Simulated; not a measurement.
How long does CCSD(T) take for C3H5BrGaN?

C3H5BrGaN has 11 atoms, and is taken here as neutral and with spin multiplicity 1. A run at the CCSD(T)/def2-SVP level (145 basis functions) took 2.8 min, on 2 threads of an AMD EPYC (Zen 3).

Neighbour distances include: Ga–Br 2.85 Å, C–Br 1.98 Å, Ga–C 1.95 to 1.97 Å, C–N 1.16 Å. Single points, run with an electronic-structure code. Each one ran with 2 threads of an AMD EPYC (Zen 3).

Method   Basis                       Energy (hartree)  Correlation energy (hartree)  Wall time  Notes
MP2      def2-TZVPP (290 functions)  −4667.89165       −1.18733                      44 s       22 frozen orbitals
CCSD(T)  def2-SVP (145 functions)    −4667.00409       −1.06284                      2.8 min    22 frozen orbitals

No ratio is drawn from the two times, since the runs differ in settings.

Another geometry was used too. Neighbour distances include: Ga–Br 2.62 Å, C–Br 2.02 Å, Ga–C 1.99 to 2.03 Å, C–N 1.15 Å. Single point, run with an electronic-structure code. Settings: def2-SVP (145 functions); no search from other starts. r²SCAN-D4 took 9.1 s on 2 threads of an AMD EPYC (Zen 3). Result: energy −4670.27577 hartree, HOMO–LUMO gap 5.34 eV.

The CCSD(T)/def2-SVP run was launched with:
    dft run input.yaml --threads 2 --pin off --max-ram 5220MiB --events-out events.jsonl --progress --plain --runs-dir runs

Times are wall-clock times, each measured once on a host shared with other jobs, which makes it rough. The program was a development build of December 2026, and later builds may differ in speed. Unless noted, its times include a search for a lower state from other starts. Results belong to these settings; their convergence is not shown here.
